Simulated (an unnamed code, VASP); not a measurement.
# The cost of calculations on ZnP

The system is a crystal of composition ZnP. A run at the HSE06 level (2 atoms, 5×5×5 k mesh) finished in 11 min in VASP, with 1 MPI rank on an AMD EPYC (Zen 5).

Cell: 2 atoms, space group I4/mmm, edges of 3.658 Å, angles of 108.8°, 108.8° and 110.8°, 18.83 Å³ per atom. Single point with forces and stress, computed with VASP 6.6.1. Settings: plane waves to 400 eV with PAW (P, Zn); a 5×5×5 k mesh; no spin polarisation. HSE06 took 11 min with 1 MPI rank on an AMD EPYC (Zen 5). Result: no gap, pressure 11.1 GPa.

The time of HSE06 includes a first step with PBE, which took 6.2 s.

The cell is the same as above. Single point with forces and stress, run with the unnamed code. Settings: all-electron LAPW; a 9×9×9 k mesh; no spin polarisation; PBE. Result: no gap, pressure 12.0 GPa.

Each step of the HSE06 run was launched with `mpirun -np 1 vasp_std > vasp.out`.

Each time is the wall time of a single run on a shared host, where other jobs can slow it. The results hold for the settings shown, and need not be converged.
